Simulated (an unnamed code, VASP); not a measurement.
# Ga8Al24N32: results and run times by method

The system is an interface cell of composition Ga8Al24N32. A run at the HSE06 level (64 atoms, 2×2×1 k mesh) needed 20 s in the unnamed code, on one NVIDIA GB200 GPU and 8 threads of an Arm Neoverse V2.

Cell: 64 atoms, edges of 6.365, 6.365 and 19.961 Å, angles of 90°, 90° and 120°. Single point with forces, populations and analysis of states, run with the unnamed code. Settings: plane waves to 420 eV with PAW; a 2×2×1 k mesh; no spin polarisation. HSE06 took 20 s on one NVIDIA GB200 GPU and 8 threads of an Arm Neoverse V2. Result: gap 4.42 eV, largest force 0.070 eV/Å.

Another structure of this composition: 64 atoms, edges of 6.365, 6.365 and 20.153 Å, angles of 90°, 90° and 120°. Single point with forces, stress and fields on a grid, computed with VASP 6.6.1. Settings: plane waves to 520 eV with PAW (Al, Ga_d, N); a 3×3×1 k mesh; no spin polarisation. PBEsol result: gap 3.00 eV, largest force 1.697 eV/Å.

The forces show that the atoms are well away from equilibrium.

The HSE06 run was launched with `dft run in.yaml --threads 8 --pin off --max-ram 118750MiB --runs-dir r --events-out ev --progress --plain --backend cuda --devices 0, --max-vram 170GiB`.

Each time is the wall time of a single run on a shared host, where other jobs can slow it. Other jobs may have used the GPU too. The times of the unnamed code are those of a development build of December 2026. Gaps lie between the cell's highest filled and lowest empty level on the k mesh. The results hold for the settings shown, and need not be converged.
